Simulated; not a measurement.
# What PBE and r²SCAN cost for CoSi11N16H

The system is a supercell of composition CoSi11N16H. A run at the r²SCAN level (29 atoms, 1×1×1 shifted k mesh) needed 8.3 s, on 8 threads of an Arm Neoverse V2. Every run below took under ten seconds.

Cell: 29 atoms, edges of 7.663, 7.663 and 5.852 Å, angles of 90°, 90° and 120°, 10.26 Å³ per atom. Single points with forces, computed with an electronic-structure code. Settings: a 1×1×1 shifted k mesh; spin-polarised; total moment held. Hardware for each run: 8 threads of an Arm Neoverse V2.
- LDA (plane waves to 420 eV with PAW (an earlier set)): 3.3 s; gap 0.06 eV, largest force 0.327 eV/Å, net moment 2.00 μB
- PBE (plane waves to 550 eV with PAW (an earlier set)): 4.7 s; gap 0.30 eV, largest force 0.015 eV/Å, net moment 2.00 μB
- r²SCAN (plane waves to 500 eV with PAW (an earlier set)): 8.3 s; gap 0.66 eV, largest force 0.346 eV/Å, net moment 2.00 μB

No ratio to PBE is drawn for r²SCAN, since the runs differ in settings.

The r²SCAN run was launched with `dft run input.yaml --threads 8 --pin off --max-ram 18841MiB --backend cpu --events-out ev --progress --plain --runs-dir out`.

Times are wall-clock times, each measured once on a host shared with other jobs, which makes it rough. The times of the program are those of a development build of December 2026. With spin, its times can include a search for a lower state. Gaps lie between the cell's highest filled and lowest empty level on the k mesh. The 1×1×1 mesh is coarse, and a denser one would cost more. Some runs may not have reached the lowest state. Results belong to these settings; their convergence is not shown here.
